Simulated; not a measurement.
# Timings for C4H3F3: r²SCAN and HSE06

C4H3F3 has 10 atoms, and is taken here with a charge of +1 and with spin multiplicity 2. A run at the HSE06/def2-TZVPD level (295 basis functions) took 4.0 min, on 4 threads of an Arm Neoverse V2. Every run below took under five minutes.

Neighbour distances: C–F 1.34 Å, C–C 1.20 to 1.45 Å, C–H 1.09 Å. Single points, computed with an electronic-structure code. Settings: restricted open-shell. Each one ran with 4 threads of an Arm Neoverse V2.

| Method | Basis | Energy (hartree) | Wall time | Notes |
| --- | --- | --- | --- | --- |
| r²SCAN-D3(BJ) | x2c-TZVPPall (259 functions) | −453.61148 | 2.8 min |  |
| HSE06 | def2-TZVPD (295 functions) | −453.00277 | 4.0 min | also forces |

No ratio is drawn from the two times, since the runs differ in settings.

The HSE06/def2-TZVPD run was launched with `dft run in.yaml --threads 4 --pin off --events-out ev --progress --plain --max-ram 10444MiB`.

Each time is the wall time of a single run on a shared host, where other jobs can slow it. The times of the program are those of a development build of December 2026. Unless noted, its times include a search for a lower state from other starts. The results hold for the settings shown, and need not be converged.
